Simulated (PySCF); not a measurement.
# Timings for C8H13FSi2: CAM-B3LYP and PBE0

C8H13FSi2 (SMILES Fc1ccc([SiH2]CC[SiH3])cc1) has 24 atoms, and is taken here as neutral and with spin multiplicity 1. An NMR calculation at the PBE0/pcSseg-1 level (266 basis functions) finished in 48 s in PySCF, on 2 threads of an AMD EPYC 7R43 (Zen 3). Every run below took under five minutes.

Neighbour distances include: Si–C 1.88 to 1.89 Å, C–F 1.33 Å, C–C 1.39 to 1.53 Å, Si–H 1.50 Å. NMR calculations, computed with PySCF 2.14.0 (with in-house routines). Settings: pcSseg-1 (266 functions); density fitting. Each run used 2 threads of an AMD EPYC 7R43 (Zen 3).

| Method | Mean C shielding (ppm) | Mean H shielding (ppm) | HOMO–LUMO gap (eV) | Wall time | Notes |
| --- | --- | --- | --- | --- | --- |
| CAM-B3LYP | 74.9 | 27.23 | 8.88 | 65 s |  |
| PBE0 | 79.7 | 27.10 | 6.59 | 48 s | also field gradients |

No cost ratio is given, since the runs differ in settings.

Times are wall-clock times, each measured once on a host shared with other jobs, which makes it rough. The results hold for the settings shown, and need not be converged.
